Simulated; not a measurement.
# Timings for C2H7Al2Cl: PBE, CCSD(T) and more

C2H7Al2Cl has 12 atoms, and is taken here as neutral and with spin multiplicity 1. A run at the CCSD(T)/def2-TZVPP level (286 basis functions) took 5.1 min, on 4 threads of an Arm Neoverse N1.

Neighbour distances include: Al–Cl 2.50 Å, Al–Al 2.59 Å, C–Cl 1.85 Å, Al–C 1.96 to 1.98 Å. Single points, computed with an electronic-structure code. Each one ran with 4 threads of an Arm Neoverse N1.

| Method | Basis | Energy (hartree) | Correlation energy (hartree) | HOMO–LUMO gap (eV) | Dipole (D) | Wall time | Notes |
| --- | --- | --- | --- | --- | --- | --- | --- |
| PBE-D4 | def2-TZVPP (286 functions) | −1024.95542 | – | 2.69 | 1.80 | 5.5 s | also forces |
| r²SCAN-D4 | def2-TZVPP (286 functions) | −1025.39188 | – | 3.11 | 1.86 | 11 s | also forces |
| B3LYP-D4 | def2-TZVPP (286 functions) | −1025.61074 | – | 4.12 | 1.82 | 11 s | also forces |
| PBE0-D4 | def2-TZVPP (286 functions) | −1025.05405 | – | 4.45 | – | 7.0 s |  |
| ωB97X-V | def2-TZVPP (286 functions) | −1025.35725 | – | 8.54 | – | 18 s |  |
| B2PLYP | def2-TZVPP (286 functions) | −1025.08136 | – | – | – | 12 s | 17 frozen orbitals |
| MP2 | def2-QZVPP (534 functions) | −1023.97170 | −0.75194 | – | – | 47 s | 17 frozen orbitals |
| CCSD(T) | def2-TZVPP (286 functions) | −1023.98541 | −0.79603 | – | – | 5.1 min | 17 frozen orbitals |

On like hardware and at like settings, r²SCAN-D4/def2-TZVPP took about 1.9 times as long as PBE-D4/def2-TZVPP, and B3LYP-D4/def2-TZVPP about 2.0 times. No ratio to PBE-D4/def2-TZVPP is drawn for the other higher levels, since the runs differ in settings.

The CCSD(T)/def2-TZVPP run was launched with `dft run in.yaml --threads 4 --pin off --events-out ev --progress --plain --max-ram 10444MiB`.

Each time is the wall time of a single run on a host shared with other jobs, which makes it rough. The program was a development build of December 2026, and later builds may differ in speed. Unless noted, its times include a search for a lower state from other starts. The results hold for the settings shown, and need not be converged.
